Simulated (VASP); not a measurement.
# ZrAg3 at 3 levels of theory: results, times and hardware

The system is a crystal of composition ZrAg3. A run at the r²SCAN level (4 atoms, 8×8×8 k mesh) took 2.8 min in VASP, with 1 MPI rank on an Intel Xeon Platinum 8259CL (Cascade Lake). Every run below took under five minutes.

Cell: 4 atoms, space group Pm-3m, edges of 4.273 Å, angles of 90°, 19.50 Å³ per atom. Single points, run with VASP 6.6.1. Settings: plane waves to 520 eV with PAW (Ag, Zr_sv); an 8×8×8 k mesh; no spin polarisation.
- PBE (also fields on a grid): 26 s with 1 MPI rank on an Intel Xeon 6975P-C (Granite Rapids); no gap, pressure 0.0 GPa
- PBEsol: 32 s with 1 MPI rank on an Intel Xeon 6975P-C (Granite Rapids); no gap, pressure −5.6 GPa
- r²SCAN: 2.8 min with 1 MPI rank on an Intel Xeon Platinum 8259CL (Cascade Lake); no gap, pressure −2.3 GPa

No ratio to PBE is drawn for r²SCAN, since the runs differ in hardware and settings. The time of r²SCAN includes a first step with PBE, which took 42 s. A busy host probably lengthened the run of PBE.

Each step of the r²SCAN run was launched with `mpirun -np 1 vasp_std > vasp.out`.

Times are wall-clock times, each measured once on a host shared with other jobs, which makes it rough. The results hold for the settings shown, and need not be converged.
